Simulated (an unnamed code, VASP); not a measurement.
# Timings for WSnO5: PBEsol and r²SCAN

The system is a crystal of composition WSnO5. A relaxation of cell and atoms at the r²SCAN+rVV10 level (7 atoms, 8×8×8 k mesh) took 21 s in the unnamed code, on 4 threads of an AMD EPYC 9R45 (Zen 5).

Starting cell: 7 atoms, space group Immm, edges of 5.395 Å, angles of 140.6°, 106.8° and 86.4°, 13.13 Å³ per atom. Relaxation of cell and atoms, computed with the unnamed code. Settings: plane waves to 500 eV with PAW; an 8×8×8 k mesh; no spin polarisation. r²SCAN+rVV10 took 21 s on 4 threads of an AMD EPYC 9R45 (Zen 5). Result: relaxed volume 13.03 Å³/atom, gap 0.68 eV.

The cell is the same as at the start above. Single point with forces and stress, computed with VASP 6.6.1. Settings: plane waves to 600 eV with PAW (O, Sn_d, W_sv); a 6×6×6 k mesh; no spin polarisation; PBEsol. Result: gap 0.20 eV, pressure 0.7 GPa, largest force 0.278 eV/Å.

The r²SCAN+rVV10 run was launched with `dft run input.yaml --threads 4 --pin off --max-ram 4608MiB --backend cpu --events-out ev --progress --plain --runs-dir out`.

Times are wall-clock times, each measured once on a host shared with other jobs, which makes it rough. The unnamed code was a development build of December 2026, and later builds may differ in speed. Gaps are read on the k mesh, which can miss the band edges. The results hold for the settings shown, and need not be converged.
